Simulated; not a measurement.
Si3H3Cl: results and run times by method

Si3H3Cl (SMILES [SiH2+][SiH]=[Si]Cl) has 7 atoms, and is taken here with a charge of +1 and with spin multiplicity 2. A run at the r²SCAN-D4/def2-SVP level (87 basis functions) finished in 4.8 s, on 2 threads of an AMD EPYC 7R43 (Zen 3).

Neighbour distances: Si–Cl 2.01 Å, Si–Si 2.29 to 2.30 Å, Si–H 1.47 to 1.49 Å. Single points, computed with an electronic-structure code. Settings: unrestricted. Each run used 2 threads of an AMD EPYC 7R43 (Zen 3).

Method     Basis                    Energy (hartree)  Wall time  Notes
r²SCAN-D4  def2-SVP (87 functions)  −1329.59588       4.8 s      no search from other starts
HF         STO-3G (39 functions)    −1312.89738       1.5 s

No ratio is drawn from the two times, since the runs differ in settings.

The r²SCAN-D4/def2-SVP run was launched with:
    dft run input.yaml --threads 2 --pin off --max-ram 4350MiB --events-out events.jsonl --progress --plain --runs-dir runs

Each time is the wall time of a single run on a host shared with other jobs, which makes it rough. The times of the program are those of a development build of December 2026. Unless noted, its times include a search for a lower state from other starts. Results belong to these settings; their convergence is not shown here.
